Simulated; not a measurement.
# How long does CCSD(T) take for LiAl2NH4?

LiAl2NH4 has 8 atoms, and is taken here as neutral and with spin multiplicity 1. A run at the CCSD(T)/def2-TZVPP level (190 basis functions) needed 37 s, on 2 threads of an Arm Neoverse V1.

Neighbour distances include: Al–Al 2.59 Å, Al–N 1.74 Å, Li–Al 2.47 Å, Li–N 1.79 Å. Single points, computed with an electronic-structure code. Settings: def2-TZVPP (190 functions). Each run used 2 threads of an Arm Neoverse V1.

| Method | Energy (hartree) | Correlation energy (hartree) | HOMO–LUMO gap (eV) | Wall time | Notes |
| --- | --- | --- | --- | --- | --- |
| PBE-D4 | −549.23012 | – | – | 2.5 s |  |
| r²SCAN-D4 | −549.50288 | – | – | 5.5 s |  |
| B3LYP-D4 | −549.66364 | – | – | 2.7 s |  |
| PBE0-D4 | −549.28109 | – | 4.03 | 3.1 s |  |
| ωB97M-V | −549.52098 | – | – | 11 s |  |
| CCSD(T) | −548.59590 | −0.47840 | – | 37 s | 11 frozen orbitals |

At the same numerical settings on the same kind of machine, r²SCAN-D4 took about 2.2 times as long as PBE-D4, ωB97M-V about 4.5 times and CCSD(T) about 15 times.

The CCSD(T) run was launched with `dft run in.yaml --threads 2 --pin off --events-out ev --progress --plain --max-ram 4352MiB`.

Each time is the wall time of a single run on a host shared with other jobs, which makes it rough. The program was a development build of December 2026, and later builds may differ in speed. Unless noted, its times include a search for a lower state from other starts. Results belong to these settings; their convergence is not shown here.
